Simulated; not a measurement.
# CHLiOSi: results and run times by method

CHLiOSi has 5 atoms, and is taken here as neutral and with spin multiplicity 1. A run at the r²SCAN-D4/def2-SVP level (60 basis functions) took 1.1 s, on 1 thread of an Intel Xeon 6975P-C (Granite Rapids). Every run below took under ten seconds.

Neighbour distances include: Si–O 1.64 Å, Si–C 1.84 Å, C–O 1.64 Å, Li–O 1.75 Å. Single points, run with an electronic-structure code. Each one ran with 1 thread of an Intel Xeon 6975P-C (Granite Rapids).

| Method | Basis | Energy (hartree) | HOMO–LUMO gap (eV) | Wall time | Notes |
| --- | --- | --- | --- | --- | --- |
| r²SCAN-D4 | def2-SVP (60 functions) | −410.60447 | 2.83 | 1.1 s | no search from other starts |
| HF | STO-3G (25 functions) | −404.70385 | – | 0.12 s |  |

No cost ratio is given, since the runs differ in settings.

The r²SCAN-D4/def2-SVP run was launched with `dft run input.yaml --threads 1 --pin off --max-ram 2610MiB --events-out events.jsonl --progress --plain --runs-dir runs`.

Times are wall-clock times, each measured once on a shared host, where other jobs can slow it. The times of the program are those of a development build of December 2026. Unless noted, its times include a search for a lower state from other starts. The results hold for the settings shown, and need not be converged.
